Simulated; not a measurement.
# The cost of calculations on BNHO

BNHO has 4 atoms, and is taken here as neutral and with spin multiplicity 4, which need not be its ground state. A run at the CCSDT(Q)/cc-pVDZ level (47 basis functions) needed 88 s, on 1 thread of an Arm Neoverse V1. Every run below took under five minutes.

Neighbour distances: B–O 1.30 Å, B–N 1.46 Å, N–H 1.02 Å. Single points, computed with an electronic-structure code. Each run used 1 thread of an Arm Neoverse V1.

| Method | Basis | Energy (hartree) | Correlation energy (hartree) | Wall time | Notes |
| --- | --- | --- | --- | --- | --- |
| BLYP | cc-pVDZ (47 functions) | −155.26536 | – | 0.96 s | unrestricted |
| PBE | cc-pVDZ (47 functions) | −155.11413 | – | 0.90 s | unrestricted |
| r²SCAN | cc-pVDZ (47 functions) | −155.21787 | – | 2.4 s | unrestricted |
| HF | cc-pVDZ (47 functions) | −154.48257 | – | 0.66 s | unrestricted |
| B3LYP | cc-pVDZ (47 functions) | −155.29109 | – | 1.4 s | unrestricted |
| PBE0 | cc-pVDZ (47 functions) | −155.10971 | – | 1.5 s | unrestricted |
| ωB97M-V | cc-pVDZ (47 functions) | −155.22672 | – | 6.5 s | unrestricted |
| B2PLYP | cc-pVDZ (47 functions) | −155.14105 | – | 3.2 s | 3 frozen orbitals; unrestricted |
| RPA@PBE | cc-pVDZ (47 functions) | −155.05754 | −0.63066 | 1.8 s | 3 frozen orbitals; unrestricted |
| CCSD(T) | cc-pVDZ (47 functions) | −154.88223 | −0.39966 | 10 s | 3 frozen orbitals; unrestricted |
| CCSDT(Q) | cc-pVDZ (47 functions) | −154.88853 | −0.40595 | 88 s | 3 frozen orbitals; unrestricted |
| CCSDTQ | STO-3G (16 functions) | −152.56632 | −0.14694 | 66 s | 3 frozen orbitals; restricted open-shell; no search from other starts |

No ratio to PBE/cc-pVDZ is drawn for the higher levels, because of different settings or searches for a lower state. CCSDT(Q)/cc-pVDZ lies 6.30 millihartree below CCSD(T)/cc-pVDZ. The T1 diagnostic reaches 0.098, so coupled cluster is less dependable here than usual.

The CCSDT(Q)/cc-pVDZ run was launched with `dft run in.yaml --threads 1 --pin off --events-out ev --progress --plain --max-ram 2393MiB`.

Times are wall-clock times, each measured once on a shared host, where other jobs can slow it. The program was a development build of December 2026, and later builds may differ in speed. Unless noted, its times include a search for a lower state from other starts. Results belong to these settings; their convergence is not shown here.
